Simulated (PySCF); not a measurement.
C7H7N at 2 levels of theory: results, times and hardware

C7H7N (SMILES C=CC1CC=C1C#N) has 15 atoms, and is taken here as neutral and with spin multiplicity 1. An NMR calculation at the PBE0/pcSseg-1 level (171 basis functions) needed 42 s in PySCF, on 1 thread of an Arm Neoverse N1.

Neighbour distances: C–N 1.15 Å, C–C 1.32 to 1.56 Å, C–H 1.07 to 1.09 Å. NMR calculations with field gradients, computed with PySCF 2.14.0 (with in-house routines). Settings: pcSseg-1 (171 functions); density fitting. Each one ran with 1 thread of an Arm Neoverse N1.

Method  Mean C shielding (ppm)  Mean H shielding (ppm)  HOMO–LUMO gap (eV)  Wall time  Notes
PW91    70.9                    27.00                   4.22                50 s       also a triplet excitation
PBE0    75.7                    27.04                   6.25                42 s       also fields on a grid

No cost ratio is given, since the runs differ in settings.

Each time is the wall time of a single run on a host shared with other jobs, which makes it rough. The results hold for the settings shown, and need not be converged.
